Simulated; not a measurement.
# PdHgF4: results and run times by method

The system is a crystal of composition PdHgF4. A run at the r²SCAN level (12 atoms, 6×6×6 k mesh) took 5.4 min, on 4 threads of an Arm Neoverse N1.

Cell: 12 atoms, space group P2_1/c, edges of 5.637, 5.573 and 5.574 Å, angles of 90°, 90.5° and 90°, 14.59 Å³ per atom. Single points with forces, stress and populations, computed with an electronic-structure code. Settings: spin-polarised.

| Method | Basis | k mesh | Gap (eV) | Pressure (GPa) | Largest force (eV/Å) | Net moment (μB) | Wall time | Hardware | Notes |
| --- | --- | --- | --- | --- | --- | --- | --- | --- | --- |
| PBE | PAW, 420 eV | 4×4×4 | 0.15 | −0.3 | 0.078 | 4.00 | 1.8 min | 1 thread, Arm Neoverse V1 |  |
| r²SCAN | PAW, 500 eV | 6×6×6 | 0.90 | −4.8 | 0.082 | 4.00 | 5.4 min | 4 threads, Arm Neoverse N1 | also Bader charges and fields on a grid |

No cost ratio is given, since the runs differ in hardware and settings.

The r²SCAN run was launched with `dft run input.yaml --threads 4 --pin off --max-ram 8192MiB --backend cpu --events-out ev --progress --plain --runs-dir out`.

Times are wall-clock times, each measured once on a host shared with other jobs, which makes it rough. The program was a development build of December 2026, and later builds may differ in speed. With spin, its times can include a search for a lower state. Gaps are read on the k mesh, which can miss the band edges. The results hold for the settings shown, and need not be converged.
